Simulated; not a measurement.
How long does CCSD(T) take for CH3OSSi?

CH3OSSi (SMILES O[SiH-]C=S) has 7 atoms, and is taken here with a charge of −1 and with spin multiplicity 1. A run at the CCSD(T)/def2-TZVPPD level (227 basis functions) needed 2.7 min, on 2 threads of an Intel Xeon Platinum 8259CL (Cascade Lake). Every run below took under five minutes.

Neighbour distances include: Si–O 1.69 Å, C–S 1.68 Å, Si–C 1.81 Å, Si–H 1.52 Å. Single points, run with an electronic-structure code. Settings: def2-TZVPPD (227 functions). Each run used 2 threads of an Intel Xeon Platinum 8259CL (Cascade Lake).

Method     Energy (hartree)  Correlation energy (hartree)  HOMO–LUMO gap (eV)  Wall time  Notes
PBE-D4     −802.50409        –                             –                   5.5 s
r²SCAN-D4  −802.83058        –                             –                   11 s
B3LYP-D4   −802.99376        –                             –                   9.0 s
PBE0-D4    −802.55387        –                             3.09                7.0 s
ωB97M-V    −802.85291        –                             –                   24 s
CCSD(T)    −801.80642        −0.78812                      –                   2.7 min    12 frozen orbitals

With matching settings and hardware, r²SCAN-D4 took about 1.9 times as long as PBE-D4, ωB97M-V about 4.4 times and CCSD(T) about 29 times.

The CCSD(T) run was launched with:
    dft run in.yaml --threads 2 --pin off --events-out ev --progress --plain --max-ram 4352MiB

Times are wall-clock times, each measured once on a shared host, where other jobs can slow it. The times of the program are those of a development build of December 2026. Unless noted, its times include a search for a lower state from other starts. The results hold for the settings shown, and need not be converged.
